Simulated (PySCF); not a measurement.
# C8H7ClO at 2 levels of theory: results, times and hardware

C8H7ClO (SMILES CC(=O)c1ccccc1Cl) has 17 atoms, and is taken here as neutral and with spin multiplicity 1. A run at the PBE0/def2-SVPD level (266 basis functions) finished in 70 s in PySCF, on 1 thread of an Intel Xeon at 2.5 GHz. Every run below took under five minutes.

Neighbour distances: C–Cl 1.74 Å, C–O 1.21 Å, C–C 1.39 to 1.51 Å, C–H 1.09 to 1.10 Å. NMR calculation with field gradients, computed with PySCF 2.14.0 (with in-house routines). Settings: pcSseg-1 (212 functions); density fitting; continuum solvent, chloroform. WP04 took 1.8 min on 1 thread of an Intel Xeon at 2.5 GHz. Result: mean C shielding 37.7 ppm, mean H shielding 25.98 ppm, HOMO–LUMO gap 4.61 eV.

The geometry is the same as above. Single point, run with PySCF 2.14.0 (with in-house routines). Settings: def2-SVPD (266 functions); density fitting; continuum solvent, chloroform. PBE0 took 70 s on 1 thread of an Intel Xeon at 2.5 GHz. Result: energy −843.50080 hartree, HOMO–LUMO gap 5.54 eV, dipole 3.25 D.

Times are wall-clock times, each measured once on a shared host, where other jobs can slow it. Results belong to these settings; their convergence is not shown here.
